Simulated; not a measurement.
# What PBE and HSE06 cost for AgGaSnSe4

The system is a crystal of composition AgGaSnSe4. A run at the HSE06 level (7 atoms, 4×4×4 k mesh) finished in 8.1 min, on 4 threads of an Arm Neoverse N1. Every run below took under ten minutes.

Cell: 7 atoms, space group I-4, edges of 6.871 Å, angles of 128.6°, 128.6° and 75.6°, 27.50 Å³ per atom. Single points with forces, stress and bands on a path, computed with an electronic-structure code. Settings: no spin polarisation. Each one ran with 4 threads of an Arm Neoverse N1.

| Method | Basis | k mesh | Gap (eV) | Pressure (GPa) | Largest force (eV/Å) | Wall time | Notes |
| --- | --- | --- | --- | --- | --- | --- | --- |
| PBE | PAW, 420 eV | 6×6×6 | 0.96 | 1.9 | 0.267 | 43 s |  |
| r²SCAN | PAW, 500 eV | 6×6×6 | 1.34 | 0.0 | 0.004 | 50 s |  |
| HSE06 | PAW, 420 eV | 4×4×4 | 1.85 | 0.1 | 0.127 | 8.1 min |  |
| PBE0 | PAW, 420 eV | 4×4×4 | 2.47 | 0.0 | 0.145 | 8.1 min | also fields on a grid |

No ratio to PBE is drawn for r²SCAN, HSE06 or PBE0, since the runs differ in settings.

Starting cell: 7 atoms, space group I-4, edges of 6.954 Å, angles of 128.8°, 128.8° and 75.3°, 28.39 Å³ per atom. Relaxation of cell and atoms, run with an electronic-structure code. Settings: plane waves to 500 eV with PAW; a 6×6×6 k mesh; no spin polarisation. r²SCAN took 3.1 min on 4 threads of an Arm Neoverse N1. Result: relaxed volume 27.50 Å³/atom, gap 1.34 eV.

The HSE06 run was launched with `dft run input.yaml --threads 4 --pin off --max-ram 5529MiB --backend cpu --events-out ev --progress --plain --runs-dir out`.

Each time is the wall time of a single run on a host shared with other jobs, which makes it rough. The times of the program are those of a development build of December 2026. Gaps are read on the k mesh, which can miss the band edges. The results hold for the settings shown, and need not be converged.
